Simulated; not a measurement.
# MgSiSb2: results and run times by method

The system is a crystal of composition MgSiSb2. A run at the r²SCAN level (8 atoms, 6×4×4 k mesh) finished in 41 s, on 2 threads of an Arm Neoverse V1. Every run below took under five minutes.

Cell: 8 atoms, space group Pmc2_1, edges of 4.287, 7.809 and 7.243 Å, angles of 90°, 30.31 Å³ per atom. Single points with forces and stress, run with an electronic-structure code. Settings: a 6×4×4 k mesh; no spin polarisation. Each run used 2 threads of an Arm Neoverse V1.

| Method | Basis | Gap (eV) | Pressure (GPa) | Largest force (eV/Å) | Wall time | Notes |
| --- | --- | --- | --- | --- | --- | --- |
| PBE | PAW, 420 eV | none | 1.1 | 0.061 | 27 s | also bands on a path |
| r²SCAN | PAW, 500 eV | 0.03 | 0.0 | 0.001 | 41 s |  |

No cost ratio is given, since the runs differ in settings.

Starting cell: 8 atoms, space group Pmc2_1, edges of 4.270, 7.783 and 7.217 Å, angles of 90°, 29.98 Å³ per atom. Relaxation of cell and atoms, run with an electronic-structure code. Settings: plane waves to 500 eV with PAW; a 6×4×4 k mesh; no spin polarisation. r²SCAN+rVV10 took 1.9 min on 4 threads of an Arm Neoverse V1. Result: relaxed volume 29.98 Å³/atom, gap 0.02 eV.

The r²SCAN run was launched with `dft run input.yaml --threads 2 --pin off --max-ram 3686MiB --backend cpu --events-out ev --progress --plain --runs-dir out`.

Each time is the wall time of a single run on a shared host, where other jobs can slow it. The times of the program are those of a development build of December 2026. Gaps are read on the k mesh, which can miss the band edges. The results hold for the settings shown, and need not be converged.
